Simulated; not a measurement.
# Timings for C3H10S2Si2: r²SCAN, CCSD(T) and more

C3H10S2Si2 (SMILES C=CS[SiH2]S[SiH2]C) has 17 atoms, and is taken here as neutral and with spin multiplicity 1. A run at the CCSD(T)/def2-SVP level (164 basis functions) took 37 s, on 4 threads of an Arm Neoverse V1. Every run below took under a minute.

Neighbour distances include: Si–S 2.15 to 2.19 Å, C–S 1.78 Å, Si–C 1.88 Å, C–C 1.35 Å. Single points, computed with an electronic-structure code. Each run used 4 threads of an Arm Neoverse V1.

| Method | Basis | Energy (hartree) | Correlation energy (hartree) | Wall time | Notes |
| --- | --- | --- | --- | --- | --- |
| MP2 | def2-TZVPP (401 functions) | −1493.61581 | −1.10638 | 17 s | 23 frozen orbitals |
| CCSD(T) | def2-SVP (164 functions) | −1492.89440 | −0.99903 | 37 s | 23 frozen orbitals |

No ratio is drawn from the two times, since the runs differ in settings.

Another geometry was used too. Neighbour distances include: Si–S 2.14 to 2.18 Å, C–S 1.77 Å, Si–C 1.89 Å, C–C 1.32 Å. Single point, computed with an electronic-structure code. Settings: def2-SVP (164 functions); no search from other starts. r²SCAN-D4 took 2.5 s on 4 threads of an Arm Neoverse V1. Result: energy −1495.06932 hartree.

The CCSD(T)/def2-SVP run was launched with `dft run input.yaml --threads 4 --pin off --max-ram 7830MiB --events-out events.jsonl --progress --plain --runs-dir runs`.

Times are wall-clock times, each measured once on a host shared with other jobs, which makes it rough. The times of the program are those of a development build of December 2026. Unless noted, its times include a search for a lower state from other starts. The results hold for the settings shown, and need not be converged.
